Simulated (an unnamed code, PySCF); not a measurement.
# C6H6: results and run times by method

C6H6 (SMILES C=CC#CC=C) has 12 atoms, and is taken here as neutral and with spin multiplicity 1. A run at the CCSD(T)/def2-SVP level (114 basis functions) needed 11 s in the unnamed code, on 2 threads of an AMD EPYC 7R13 (Zen 3).

Neighbour distances: C–C 1.21 to 1.41 Å, C–H 1.08 Å. NMR calculations with field gradients, run with PySCF 2.14.0 (with in-house routines). Settings: density fitting. Each run used 1 thread of an Intel Xeon Platinum 8488C (Sapphire Rapids).

| Method | Basis | Mean C shielding (ppm) | Mean H shielding (ppm) | HOMO–LUMO gap (eV) | Notes |
| --- | --- | --- | --- | --- | --- |
| OPBE | 6-31G* (96 functions) | 90.1 | 26.31 | 3.98 | continuum solvent, dimethylsulfoxide; also a triplet excitation |
| PBE0 | pcSseg-1 (132 functions) | 67.0 | 25.69 | 5.78 |  |

Another geometry was used too. Neighbour distances: C–C 1.23 to 1.42 Å, C–H 1.10 to 1.11 Å. Single points, computed with the unnamed code. Each run used 2 threads of an AMD EPYC 7R13 (Zen 3).

| Method | Basis | Energy (hartree) | Correlation energy (hartree) | Wall time | Notes |
| --- | --- | --- | --- | --- | --- |
| MP2 | def2-TZVPP (270 functions) | −231.61950 | −0.94275 | 6.6 s | 6 frozen orbitals |
| CCSD(T) | def2-SVP (114 functions) | −231.28818 | −0.86480 | 11 s | 6 frozen orbitals |

No ratio is drawn from the two times, since the runs differ in settings.

Neighbour distances: C–C 1.21 to 1.41 Å, C–H 1.08 Å. Single point, run with the unnamed code. Settings: def2-SVP (114 functions); no search from other starts. r²SCAN-D4 took 1.3 s on 2 threads of an AMD EPYC 7R13 (Zen 3). Result: energy −231.81874 hartree.

The CCSD(T)/def2-SVP run was launched with `dft run input.yaml --threads 2 --pin off --max-ram 4350MiB --events-out events.jsonl --progress --plain --runs-dir runs`.

Each time is the wall time of a single run on a host shared with other jobs, which makes it rough. The unnamed code was a development build of December 2026, and later builds may differ in speed. Unless noted, its times include a search for a lower state from other starts. Results belong to these settings; their convergence is not shown here.
